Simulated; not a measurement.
# The cost of calculations on LiAgF4

The system is a crystal of composition LiAgF4. A relaxation of cell and atoms at the r²SCAN+rVV10 level (6 atoms, 6×6×6 k mesh) took 1.8 min, on 2 threads of an Arm Neoverse V1. Every run below took under five minutes.

Starting cell: 6 atoms, space group Cmmm, edges of 4.549, 3.419 and 4.549 Å, angles of 90°, 91.9° and 90°, 11.79 Å³ per atom. Relaxation of cell and atoms, run with an electronic-structure code. Settings: plane waves to 500 eV with PAW; a 6×6×6 k mesh; no spin polarisation. r²SCAN+rVV10 took 1.8 min on 2 threads of an Arm Neoverse V1. Result: relaxed volume 11.53 Å³/atom, no gap.

Starting cell: 6 atoms, edges of 4.971, 2.939 and 4.971 Å, angles of 90°, 103.9° and 90°, 11.75 Å³ per atom. Relaxation of cell and atoms, computed with an electronic-structure code. Further output: fields on a grid. Settings: plane waves to 420 eV with PAW; a 4×8×4 k mesh; no spin polarisation. PBEsol took 71 s on 2 threads of an Arm Neoverse V1. Result: relaxed volume 11.79 Å³/atom, no gap.

The r²SCAN+rVV10 run was launched with `dft run input.yaml --threads 2 --pin off --max-ram 2211MiB --backend cpu --events-out ev --progress --plain --runs-dir out`.

Each time is the wall time of a single run on a host shared with other jobs, which makes it rough. The times of the program are those of a development build of December 2026. The results hold for the settings shown, and need not be converged.
